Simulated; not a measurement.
# C4H3F2NSe: results and run times by method

C4H3F2NSe (SMILES FC(F)c1cc[se]n1) has 11 atoms, and is taken here as neutral and with spin multiplicity 1. A run at the CCSD(T)/def2-SVP level (145 basis functions) took 50 s, on 4 threads of an Arm Neoverse V1.

Neighbour distances include: N–Se 1.83 Å, C–Se 1.87 Å, C–F 1.37 Å, C–N 1.32 Å. Single points, run with an electronic-structure code. Each one ran with 4 threads of an Arm Neoverse V1.

| Method | Basis | Energy (hartree) | Correlation energy (hartree) | Wall time | Notes |
| --- | --- | --- | --- | --- | --- |
| MP2 | def2-TZVPP (307 functions) | −2808.11793 | −1.60300 | 11 s | 16 frozen orbitals |
| CCSD(T) | def2-SVP (145 functions) | −2807.08485 | −1.35784 | 50 s | 16 frozen orbitals |

No ratio is drawn from the two times, since the runs differ in settings.

Another geometry was used too. Neighbour distances include: N–Se 1.77 Å, C–Se 1.84 Å, C–F 1.36 Å, C–N 1.31 Å. Single point, computed with an electronic-structure code. Settings: def2-SVP (145 functions); no search from other starts. r²SCAN-D4 took 2.6 s on 4 threads of an Arm Neoverse V1. Result: energy −2809.38950 hartree.

The CCSD(T)/def2-SVP run was launched with `dft run input.yaml --threads 4 --pin off --max-ram 7830MiB --events-out events.jsonl --progress --plain --runs-dir runs`.

Times are wall-clock times, each measured once on a host shared with other jobs, which makes it rough. The program was a development build of December 2026, and later builds may differ in speed. Unless noted, its times include a search for a lower state from other starts. The results hold for the settings shown, and need not be converged.
